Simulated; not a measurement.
Timings for C14H14N2O2Ti: PBE, RPA@PBE and more

C14H14N2O2Ti has 33 atoms, and is taken here as neutral and with spin multiplicity 1. A run at the RPA@PBE/def2-SVP level (353 basis functions) finished in 6.5 s, on one NVIDIA H100 GPU and 2 threads of an AMD EPYC 7R13 (Zen 3), building on an earlier run. Every run below took under a minute.

Neighbour distances include: Ti–N 1.96 Å, Ti–C 2.37 to 2.44 Å, C–O 1.19 Å, C–N 1.21 Å. Single points, computed with an electronic-structure code. Settings: no search from other starts. Hardware for each run: one NVIDIA H100 GPU and 2 threads of an AMD EPYC 7R13 (Zen 3).

Method     Basis                      Energy (hartree)  Correlation energy (hartree)  HOMO–LUMO gap (eV)  Dipole (D)  Wall time  Notes
PBE-D4     def2-SVP (353 functions)   −1649.68492       –                             2.22                –           5.5 s      started from an earlier run
r²SCAN-D4  def2-TZVP (687 functions)  −1651.36247       –                             2.46                5.90        8.6 s      density fitting; started from an earlier run; also forces
HF         6-31G (217 functions)      −1645.00288       –                             10.12               –           2.7 s
B3LYP-D4   6-31G (217 functions)      −1651.26193       –                             3.70                –           4.5 s
PBE0-D4    def2-SVP (353 functions)   −1649.72412       –                             4.10                –           4.9 s      started from an earlier run
PBE-QIDH   def2-TZVP (687 functions)  −1650.40993       –                             –                   –           17 s       23 frozen orbitals; density fitting; started from an earlier run; also forces
MP2        def2-SVP (353 functions)   −1647.66506       −2.95001                      –                   –           4.0 s      23 frozen orbitals; started from an earlier run
RPA@PBE    def2-SVP (353 functions)   −1648.96877       −4.45568                      –                   –           6.5 s      23 frozen orbitals; started from an earlier run

No ratio to PBE-D4/def2-SVP is drawn for the higher levels, because of different settings or a start from an earlier run.

The RPA@PBE/def2-SVP run was launched with:
    dft run in.yaml --threads 2 --pin off --events-out ev --progress --plain --max-ram 22528MiB --backend cuda --devices 0, --max-vram 18GiB

Times are wall-clock times, each measured once on a shared host, where other jobs can slow it. Other jobs may have used the GPU too. The times of the program are those of a development build of December 2026. The results hold for the settings shown, and need not be converged.
